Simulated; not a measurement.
# The cost of calculations on C4H10Sn

C4H10Sn (SMILES CC(C)[CH2][SnH]) has 15 atoms, and is taken here as neutral and with spin multiplicity 1. A run at the r²SCAN-D4/def2-SVP level (132 basis functions) needed 3.0 s, on 2 threads of an Arm Neoverse V2. Every run below took under ten seconds.

Neighbour distances: Sn–C 2.28 Å, C–C 1.52 to 1.53 Å, Sn–H 1.83 Å, C–H 1.09 to 1.10 Å. Single points, computed with an electronic-structure code. Each one ran with 2 threads of an Arm Neoverse V2.

| Method | Basis | Energy (hartree) | Wall time | Notes |
| --- | --- | --- | --- | --- |
| r²SCAN-D4 | def2-SVP (132 functions) | −372.56510 | 3.0 s | no search from other starts; core potential |
| HF | STO-3G (57 functions) | −6118.69917 | 0.55 s |  |

No cost ratio is given, since the runs differ in settings.

The r²SCAN-D4/def2-SVP run was launched with `dft run input.yaml --threads 2 --pin off --max-ram 4350MiB --events-out events.jsonl --progress --plain --runs-dir runs`.

Times are wall-clock times, each measured once on a shared host, where other jobs can slow it. The times of the program are those of a development build of December 2026. Unless noted, its times include a search for a lower state from other starts. The results hold for the settings shown, and need not be converged.
